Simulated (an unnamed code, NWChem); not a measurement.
C2H4BrN: results and run times by method

C2H4BrN (SMILES CN=CBr) has 8 atoms, and is taken here as neutral and with spin multiplicity 1. A run at the CCSD(T)/def2-TZVPP level (197 basis functions) finished in 96 s in the unnamed code, on 2 threads of an Arm Neoverse V2.

Neighbour distances: C–Br 1.89 Å, C–N 1.24 to 1.44 Å, C–H 1.09 to 1.10 Å. Single points, computed with the unnamed code. Each run used 2 threads of an Arm Neoverse V2.

Method        Basis                       Energy (hartree)  Correlation energy (hartree)  HOMO–LUMO gap (eV)  Dipole (D)  Wall time  Notes
LDA           def2-TZVPP (197 functions)  −2702.81520       –                             4.69                –           1.1 s
revPBE-D4     def2-TZVPP (197 functions)  −2707.31483       –                             4.86                –           1.9 s
B97M-V        def2-TZVPP (197 functions)  −2707.08178       –                             5.61                –           9.5 s
r²SCAN-D4     def2-TZVPP (197 functions)  −2707.45975       –                             5.33                2.47        4.8 s      also forces
CAM-B3LYP-D4  def2-TZVPP (197 functions)  −2707.61270       –                             9.86                –           3.2 s
HSE06-D4      def2-TZVPP (197 functions)  −2707.09617       –                             6.57                –           3.0 s
PBE0-D4       def2-TZVPP (197 functions)  −2707.09932       –                             7.36                –           2.8 s
PBE-QIDH      def2-TZVPP (197 functions)  −2706.76287       –                             –                   –           5.5 s      12 frozen orbitals
MP2           def2-QZVPP (380 functions)  −2706.17164       −1.16356                      –                   –           20 s       12 frozen orbitals
RPA@PBE       def2-TZVPP (197 functions)  −2706.17805       −1.27372                      –                   –           4.7 s      12 frozen orbitals
CCSD(T)       def2-TZVPP (197 functions)  −2705.82288       −0.87036                      –                   –           96 s       12 frozen orbitals

On like hardware and at like settings, PBE-QIDH/def2-TZVPP took about 4.8 times as long as LDA/def2-TZVPP, RPA@PBE/def2-TZVPP about 4.1 times and CCSD(T)/def2-TZVPP about 83 times. No ratio to LDA/def2-TZVPP is drawn for r²SCAN-D4/def2-TZVPP or MP2/def2-QZVPP, since the runs differ in settings.

Neighbour distances: C–Br 1.89 Å, C–N 1.24 to 1.44 Å, C–H 1.09 to 1.10 Å. Single points, computed with NWChem 7.3.0. Settings: def2-SVP (94 functions). Each one ran with 1 thread of an AMD EPYC 9R45 (Zen 5).

Method  Energy (hartree)  HOMO–LUMO gap (eV)  Dipole (D)  Notes
TPSSh   −2707.01849       6.13                2.48        also forces
B2PLYP  −2706.54222       –                   –           12 frozen orbitals

The CCSD(T)/def2-TZVPP run was launched with:
    dft run in.yaml --threads 2 --pin off --events-out ev --progress --plain --max-ram 4352MiB

Each time is the wall time of a single run on a host shared with other jobs, which makes it rough. The times of the unnamed code are those of a development build of December 2026. Unless noted, its times include a search for a lower state from other starts. The results hold for the settings shown, and need not be converged.
